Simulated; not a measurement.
# C4H12OSi at 10 levels of theory: results, times and hardware

C4H12OSi has 18 atoms, and is taken here as neutral and with spin multiplicity 1. A run at the CCSD(T)/def2-TZVP level (254 basis functions) needed 2.0 min, on 8 threads of an Intel Xeon Platinum 8259CL (Cascade Lake). Every run below took under five minutes.

Neighbour distances: Si–O 1.64 Å, C–C 1.42 to 1.49 Å, Si–H 1.50 to 1.51 Å, C–H 1.09 to 1.28 Å. No bond of normal length joins SiH3O and C4H9, which come within 1.37 Å. The geometry comes from a search for a transition state. Single points, computed with an electronic-structure code. Hardware for each run: 8 threads of an Intel Xeon Platinum 8259CL (Cascade Lake).

| Method | Basis | Energy (hartree) | Dipole (D) | Wall time | Notes |
| --- | --- | --- | --- | --- | --- |
| LDA | def2-TZVPP | −521.18969 | 3.82 | 3.2 s | also forces |
| PBE-D4 | def2-TZVPP | −523.96629 | 3.91 | 4.2 s | also forces |
| B97M-V | def2-TZVPP | −524.32136 | 4.44 | 12 s | also forces |
| r²SCAN-D4 | def2-TZVPP | −524.25305 | 4.14 | 5.7 s | also forces |
| B3LYP-D4 | def2-TZVPP | −524.46934 | 4.19 | 7.8 s | also forces |
| PBE0-D4 | def2-TZVPP | −524.01553 | 4.23 | 7.8 s | also forces |
| ωB97M-V | def2-TZVPP | −524.26127 | 4.42 | 16 s | also forces |
| B2PLYP | def2-TZVPP | −524.08317 | – | 11 s |  |
| MP2 | def2-TZVPP | −523.36924 | – | 6.4 s |  |
| CCSD(T) | def2-TZVP (254 functions) | −523.44283 | – | 2.0 min |  |

At the same numerical settings on the same kind of machine, r²SCAN-D4/def2-TZVPP took about 1.4 times as long as PBE-D4/def2-TZVPP, and ωB97M-V/def2-TZVPP about 3.9 times. No ratio to PBE-D4/def2-TZVPP is drawn for B2PLYP/def2-TZVPP, MP2/def2-TZVPP or CCSD(T)/def2-TZVP, since the runs differ in settings.

The CCSD(T)/def2-TZVP run was launched with `dft run input.yaml --threads 8 --pin off --max-ram 18432MiB --backend cpu --events-out ev --progress --plain --runs-dir out`.

Each time is the wall time of a single run on a shared host, where other jobs can slow it. The times of the program are those of a development build of December 2026. Unless noted, its times include a search for a lower state from other starts. Results belong to these settings; their convergence is not shown here.
